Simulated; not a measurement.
In2P2: results and run times by method

In2P2 has 4 atoms, and is taken here as neutral and with spin multiplicity 5, which need not be its ground state. A run at the PBE0-D4/def2-TZVP level (174 basis functions) finished in 2.3 s, on 4 threads of an AMD EPYC 9R45 (Zen 5), building on an earlier run.

Neighbour distances: In–P 2.71 Å, P–P 2.18 Å. Single points, computed with an electronic-structure code. Settings: unrestricted; no search from other starts. Hardware for each run: 4 threads of an AMD EPYC 9R45 (Zen 5).

Method     Basis                      Energy (hartree)  Wall time  Notes
PBE-D4     def2-TZVP (174 functions)  −1062.66925       1.1 s      core potential; started from an earlier run
revPBE-D4  def2-TZVP (174 functions)  −1062.95748       1.1 s      core potential; started from an earlier run
r²SCAN-D4  def2-TZVP (174 functions)  −1063.05000       2.4 s      core potential; started from an earlier run
HF         STO-3G (72 functions)      −12039.43237      1.2 s
LC-ωPBE    def2-TZVP (174 functions)  −1062.74419       3.3 s      core potential; started from an earlier run
PBE0-D4    def2-TZVP (174 functions)  −1062.70522       2.3 s      core potential; started from an earlier run

No ratio to PBE-D4/def2-TZVP is drawn for r²SCAN-D4/def2-TZVP, LC-ωPBE/def2-TZVP or PBE0-D4/def2-TZVP, because of a start from an earlier run.

The PBE0-D4/def2-TZVP run was launched with:
    dft run in.yaml --threads 4 --pin off --events-out ev --progress --plain --max-ram 4787MiB

Times are wall-clock times, each measured once on a host shared with other jobs, which makes it rough. The times of the program are those of a development build of December 2026. The results hold for the settings shown, and need not be converged.
